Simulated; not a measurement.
# CuCl at 3 levels of theory: results, times and hardware

The system is a periodic cell of composition CuCl. A run at the HSE06 level (2 atoms, 6×6×6 k mesh) needed 52 s, on 4 threads of an Arm Neoverse N1. Every run below took under a minute.

Cell: 2 atoms, edges of 3.593, 3.593 and 3.634 Å, angles of 59.6°, 59.6° and 59.3°, 16.40 Å³ per atom. Single points with forces, stress and bands on a path, computed with an electronic-structure code. Settings: no spin polarisation. Each run used 4 threads of an Arm Neoverse N1.
- PBE (plane waves to 420 eV with PAW; 8×8×8 mesh): 2.0 s; gap 0.35 eV, pressure 2.1 GPa
- r²SCAN (plane waves to 500 eV with PAW; 8×8×8 mesh; also fields on a grid): 5.1 s; gap 0.90 eV, pressure 0.0 GPa
- HSE06 (plane waves to 420 eV with PAW; 6×6×6 mesh): 52 s; gap 2.30 eV, pressure 2.5 GPa

No ratio to PBE is drawn for r²SCAN or HSE06, since the runs differ in settings.

The HSE06 run was launched with `dft run input.yaml --threads 4 --pin off --max-ram 3686MiB --backend cpu --events-out ev --progress --plain --runs-dir out`.

Times are wall-clock times, each measured once on a host shared with other jobs, which makes it rough. The program was a development build of December 2026, and later builds may differ in speed. Gaps are read on the k mesh, which can miss the band edges. Results belong to these settings; their convergence is not shown here.
